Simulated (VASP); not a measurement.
Mg2Sb: results and run times by method

The system is a crystal of composition Mg2Sb. A run at the r²SCAN level (3 atoms, 7×7×7 k mesh) needed 56 s in VASP, with 1 MPI rank on an Intel Xeon Platinum 8488C (Sapphire Rapids). Every run below took under five minutes.

Starting cell: 3 atoms, space group Fm-3m, edges of 4.762 Å, angles of 60°, 25.45 Å³ per atom. Relaxation of cell and atoms, computed with VASP 6.6.1. Settings: plane waves to 600 eV with PAW (Mg, Sb); a 9×9×9 k mesh; no spin polarisation. PBE took 2.4 min with 1 MPI rank on an AMD EPYC 7R13 (Zen 3). Result: relaxed volume 27.87 Å³/atom, no gap.

Another cell: 3 atoms, space group Fm-3m, edges of 4.686 Å, angles of 60°, 24.25 Å³ per atom. Single point, run with VASP 6.6.1. Settings: plane waves to 660 eV with PAW (Mg, Sb); a 7×7×7 k mesh; no spin polarisation. r²SCAN took 56 s with 1 MPI rank on an Intel Xeon Platinum 8488C (Sapphire Rapids). Result: no gap, pressure 4.9 GPa.

The time of r²SCAN includes a first step with PBE, which took 12 s.

Each step of the r²SCAN run was launched with:
    mpirun -np 1 vasp_std > vasp.out

Each time is the wall time of a single run on a shared host, where other jobs can slow it. Results belong to these settings; their convergence is not shown here.
